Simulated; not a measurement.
# BeTe6: results and run times by method

The system is a crystal of composition BeTe6. A run at the r²SCAN level (7 atoms, 6×6×10 k mesh) took 2.9 min, on 1 thread of an Arm Neoverse V2.

Cell: 7 atoms, space group P-62m, edges of 10.281, 10.281 and 3.294 Å, angles of 90°, 90° and 120°, 43.08 Å³ per atom. Single points with forces and stress, computed with an electronic-structure code. Settings: a 6×6×10 k mesh; no spin polarisation. Each one ran with 1 thread of an Arm Neoverse V2.
- PBE (plane waves to 420 eV with PAW; also DOS and populations): 4.3 min; no gap, pressure 0.0 GPa, largest force 0.002 eV/Å
- r²SCAN (plane waves to 500 eV with PAW): 2.9 min; no gap, pressure −0.4 GPa, largest force 0.070 eV/Å

No ratio is drawn from the two times, since the runs differ in settings.

The r²SCAN run was launched with `dft run input.yaml --threads 1 --pin off --max-ram 2560MiB --backend cpu --events-out ev --progress --plain --runs-dir out`.

Each time is the wall time of a single run on a host shared with other jobs, which makes it rough. The times of the program are those of a development build of December 2026. The results hold for the settings shown, and need not be converged.
